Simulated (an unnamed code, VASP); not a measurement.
# Timings for B18N17S: PBE, HSE06 and more

The system is a supercell of composition B18N17S. A run at the HSE06 level (36 atoms, 1×1×1 shifted k mesh) took 30 s in the unnamed code, on 8 threads of an Arm Neoverse V2, building on an earlier run.

Cell: 36 atoms, edges of 7.465, 7.465 and 6.495 Å, angles of 90°, 90° and 120°, 8.71 Å³ per atom. Single points with forces, run with the unnamed code. Settings: a 1×1×1 shifted k mesh; spin-polarised; total moment held. Hardware for each run: 8 threads of an Arm Neoverse V2.
- LDA (plane waves to 420 eV with PAW (an earlier set)): 2.6 s; gap 0.26 eV, largest force 0.223 eV/Å, net moment 1.00 μB
- PBE (plane waves to 550 eV with PAW (an earlier set)): 4.2 s; gap 0.47 eV, largest force 0.012 eV/Å, net moment 1.00 μB
- r²SCAN (plane waves to 500 eV with PAW (an earlier set)): 7.4 s; gap 0.73 eV, largest force 0.159 eV/Å, net moment 1.00 μB
- HSE06 (plane waves to 420 eV with PAW (an earlier set); started from an earlier run; also populations, field gradients and analysis of states): 30 s; gap 1.17 eV, largest force 0.208 eV/Å, net moment 1.00 μB

No ratio to PBE is drawn for r²SCAN or HSE06, since the runs differ in settings. The gap is 0.91 eV wider with HSE06 than with LDA. At one k point in this cell, the results of HSE06 may be off.

Another structure of this composition: 36 atoms, edges of 7.495, 7.495 and 6.636 Å, angles of 90°, 90° and 120°, 8.97 Å³ per atom. Single points with forces, stress and populations, computed with VASP 6.6.1. Settings: a 3×3×3 k mesh; spin-polarised.
- PBE (plane waves to 520 eV with PAW (B, N, S)): no gap, pressure 15.8 GPa, largest force 0.038 eV/Å, net moment 0.55 μB
- r²SCAN (plane waves to 580 eV with PAW (B, N, S); also field gradients): no gap, pressure 12.7 GPa, largest force 0.461 eV/Å, net moment 1.00 μB

The HSE06 run was launched with `dft run input.yaml --threads 8 --pin off --max-ram 19783MiB --backend cpu --events-out ev --progress --plain --runs-dir out`.

Each time is the wall time of a single run on a host shared with other jobs, which makes it rough. The unnamed code was a development build of December 2026, and later builds may differ in speed. With spin, its times can include a search for a lower state. Gaps lie between the cell's highest filled and lowest empty level on the k mesh. The 1×1×1 mesh is coarse, and a denser one would cost more. The results hold for the settings shown, and need not be converged.
